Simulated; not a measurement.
# The cost of calculations on Sc2Al

The system is a crystal of composition Sc2Al. A relaxation of cell and atoms at the r²SCAN level (3 atoms, 6×6×6 k mesh) finished in 3.8 min, on 1 thread of an Arm Neoverse V2. Every run below took under five minutes.

Starting cell: 3 atoms, space group I4/mmm, edges of 4.666 Å, angles of 125°, 125° and 81.5°, 21.87 Å³ per atom. Relaxations of cell and atoms, computed with an electronic-structure code. Settings: a 6×6×6 k mesh; no spin polarisation.
- PBE (plane waves to 420 eV with PAW): 48 s on 1 thread of an Intel Xeon Platinum 8488C (Sapphire Rapids); relaxed volume 21.27 Å³/atom, no gap
- r²SCAN (plane waves to 500 eV with PAW): 3.8 min on 1 thread of an Arm Neoverse V2; relaxed volume 21.24 Å³/atom, no gap

No ratio is drawn from the two times, since the runs differ in hardware and settings.

The r²SCAN run was launched with `dft run input.yaml --threads 1 --pin off --max-ram 3072MiB --backend cpu --events-out ev --progress --plain --runs-dir out`.

Times are wall-clock times, each measured once on a shared host, where other jobs can slow it. The times of the program are those of a development build of December 2026. The results hold for the settings shown, and need not be converged.
